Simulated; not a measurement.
# GaSnGeH3O at 2 levels of theory: results, times and hardware

GaSnGeH3O has 7 atoms, and is taken here as neutral and with spin multiplicity 3, which need not be its ground state. A run at the PBE0/def2-TZVPD level (231 basis functions) finished in 23 s, on 2 threads of an Arm Neoverse V1. Every run below took under a minute.

Neighbour distances: Sn–Ge 2.74 Å, Sn–O 2.02 Å, Ga–O 1.83 Å, Ge–H 1.56 Å. Single point, computed with an electronic-structure code. Settings: def2-TZVPD (231 functions); unrestricted; core potential. PBE0 took 23 s on 2 threads of an Arm Neoverse V1. Result: energy −4292.63052 hartree.

Another geometry was used too. Neighbour distances: Sn–Ge 2.67 Å, Sn–O 2.01 Å, Ga–O 1.79 Å, Ge–H 1.53 Å. Single point, run with an electronic-structure code. Settings: def2-SVP (119 functions); unrestricted; no search from other starts; core potential. r²SCAN-D4 took 6.0 s on 2 threads of an Arm Neoverse V1. Result: energy −4292.63521 hartree.

The PBE0/def2-TZVPD run was launched with `dft run input.yaml --threads 2 --pin off --max-ram 4350MiB --events-out events.jsonl --progress --plain --runs-dir runs`.

Times are wall-clock times, each measured once on a host shared with other jobs, which makes it rough. The program was a development build of December 2026, and later builds may differ in speed. Unless noted, its times include a search for a lower state from other starts. Results belong to these settings; their convergence is not shown here.
